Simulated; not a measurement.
# C3H4: results and run times by method

C3H4 has 7 atoms, and is taken here with a charge of −1 and with spin multiplicity 2. A run at the r²SCAN-D4/def2-SVPD level (92 basis functions) finished in 1.5 s, on 2 threads of an Arm Neoverse V2. Every run below took under ten seconds.

Neighbour distances: C–C 1.23 to 1.35 Å, C–H 1.05 to 1.08 Å. No bond of normal length joins C3H3 and H, which come within 2.09 Å. Single points, run with an electronic-structure code. Settings: unrestricted. Each run used 2 threads of an Arm Neoverse V2.

| Method | Basis | Energy (hartree) | Wall time | Notes |
| --- | --- | --- | --- | --- |
| r²SCAN-D4 | def2-SVPD (92 functions) | −116.39455 | 1.5 s | no search from other starts |
| HF | STO-3G (19 functions) | −114.09425 | 0.10 s |  |

No cost ratio is given, since the runs differ in settings.

The r²SCAN-D4/def2-SVPD run was launched with `dft run input.yaml --threads 2 --pin off --max-ram 4350MiB --events-out events.jsonl --progress --plain --runs-dir runs`.

Each time is the wall time of a single run on a shared host, where other jobs can slow it. The times of the program are those of a development build of December 2026. Unless noted, its times include a search for a lower state from other starts. The results hold for the settings shown, and need not be converged.
